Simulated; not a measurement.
# C3H3GaLi at 2 levels of theory: results, times and hardware

C3H3GaLi has 8 atoms, and is taken here with a charge of −1 and with spin multiplicity 1. A run at the r²SCAN-D4/def2-SVPD level (134 basis functions) needed 3.3 s, on 2 threads of an Arm Neoverse V1.

Neighbour distances include: Ga–C 2.10 Å, Li–Ga 2.75 Å, C–C 1.38 to 1.48 Å, Li–C 2.01 to 2.34 Å. No bond of normal length joins C3H2GaLi and H, which come within 1.97 Å. Single points, run with an electronic-structure code. Hardware for each run: 2 threads of an Arm Neoverse V1.
- r²SCAN-D4 (def2-SVPD, 134 functions; no search from other starts): 3.3 s; energy −2047.91532 hartree
- HF (STO-3G, 41 functions): 0.62 s; energy −2021.84426 hartree

No ratio is drawn from the two times, since the runs differ in settings.

The r²SCAN-D4/def2-SVPD run was launched with `dft run input.yaml --threads 2 --pin off --max-ram 4350MiB --events-out events.jsonl --progress --plain --runs-dir runs`.

Each time is the wall time of a single run on a shared host, where other jobs can slow it. The times of the program are those of a development build of December 2026. Unless noted, its times include a search for a lower state from other starts. The results hold for the settings shown, and need not be converged.
